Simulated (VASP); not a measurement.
# CsCd15Se16: results and run times by method

The system is a supercell of composition CsCd15Se16 with a charge of −1 per cell. A run at the r²SCAN level (32 atoms, 3×3×2 k mesh) needed 4.8 min in VASP, on one NVIDIA H100 GPU and 4 MPI ranks on an AMD EPYC 7R13 (Zen 3).

Cell: 32 atoms, edges of 8.600, 8.600 and 14.040 Å, angles of 90°, 90° and 120°, 28.10 Å³ per atom. Single points with forces and stress, run with VASP 6.6.1. Settings: a 3×3×2 k mesh; no spin polarisation.

| Method | Basis | Largest force (eV/Å) | Wall time | Hardware | Notes |
| --- | --- | --- | --- | --- | --- |
| PBE | PAW (Cd, Cs_sv, Se), 520 eV | 0.048 | 17 min | 4 MPI ranks, AMD EPYC 7R43 (Zen 3) |  |
| r²SCAN | PAW (Cd, Cs_sv, Se), 440 eV | 0.133 | 4.8 min | 1 × NVIDIA H100 + 4 MPI ranks, AMD EPYC 7R13 (Zen 3) | also field gradients |

No ratio is drawn from the two times, since the runs differ in hardware and settings. The time of r²SCAN includes a first step with PBE, which took 1.7 min. A busy host probably lengthened the run of r²SCAN.

Each step of the r²SCAN run was launched with `mpirun -np 4 vasp_std > vasp.out`.

Times are wall-clock times, each measured once on a host shared with other jobs, which makes it rough. Other jobs may have used the GPU too. The results hold for the settings shown, and need not be converged.
